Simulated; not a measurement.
The cost of calculations on CH6LiOSi

CH6LiOSi has 10 atoms, and is taken here with a charge of +1 and with spin multiplicity 1. A run at the CCSD(T)/def2-TZVPPD level (249 basis functions) needed 90 s, on 4 threads of an Arm Neoverse V1. Every run below took under five minutes.

Neighbour distances include: Si–O 1.70 Å, Li–Si 2.86 Å, C–O 1.44 Å, Li–O 1.62 Å. Single points, run with an electronic-structure code. Settings: def2-TZVPPD (249 functions). Each run used 4 threads of an Arm Neoverse V1.

Method     Energy (hartree)  Correlation energy (hartree)  HOMO–LUMO gap (eV)  Wall time  Notes
PBE-D4     −413.52252        –                             –                   2.3 s
r²SCAN-D4  −413.74607        –                             –                   4.6 s
B3LYP-D4   −413.88733        –                             –                   3.1 s
PBE0-D4    −413.56863        –                             8.24                3.0 s
ωB97M-V    −413.75672        –                             –                   9.0 s
CCSD(T)    −413.16749        −0.63673                      –                   90 s       7 frozen orbitals

On like hardware and at like settings, r²SCAN-D4 took about 2.0 times as long as PBE-D4, ωB97M-V about 3.9 times and CCSD(T) about 39 times.

The CCSD(T) run was launched with:
    dft run in.yaml --threads 4 --pin off --events-out ev --progress --plain --max-ram 9574MiB

Each time is the wall time of a single run on a shared host, where other jobs can slow it. The program was a development build of December 2026, and later builds may differ in speed. Unless noted, its times include a search for a lower state from other starts. The results hold for the settings shown, and need not be converged.
